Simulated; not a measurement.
# The cost of calculations on C4H9BrOSi

C4H9BrOSi (SMILES C=C(C[SiH2]Br)OC) has 16 atoms, and is taken here as neutral and with spin multiplicity 1. A run at the r²SCAN-D4/def2-SVP level (165 basis functions) needed 2.7 s, on 4 threads of an Arm Neoverse V1. Every run below took under ten seconds.

Neighbour distances include: Si–Br 2.24 Å, Si–C 1.90 Å, C–O 1.37 to 1.41 Å, C–C 1.32 to 1.49 Å. Single points, computed with an electronic-structure code. Each run used 4 threads of an Arm Neoverse V1.

| Method | Basis | Energy (hartree) | Wall time | Notes |
| --- | --- | --- | --- | --- |
| r²SCAN-D4 | def2-SVP (165 functions) | −3095.98869 | 2.7 s | no search from other starts |
| HF | STO-3G (61 functions) | −3059.00308 | 0.28 s |  |

No cost ratio is given, since the runs differ in settings.

The r²SCAN-D4/def2-SVP run was launched with `dft run input.yaml --threads 4 --pin off --max-ram 7830MiB --events-out events.jsonl --progress --plain --runs-dir runs`.

Times are wall-clock times, each measured once on a shared host, where other jobs can slow it. The program was a development build of December 2026, and later builds may differ in speed. Unless noted, its times include a search for a lower state from other starts. Results belong to these settings; their convergence is not shown here.
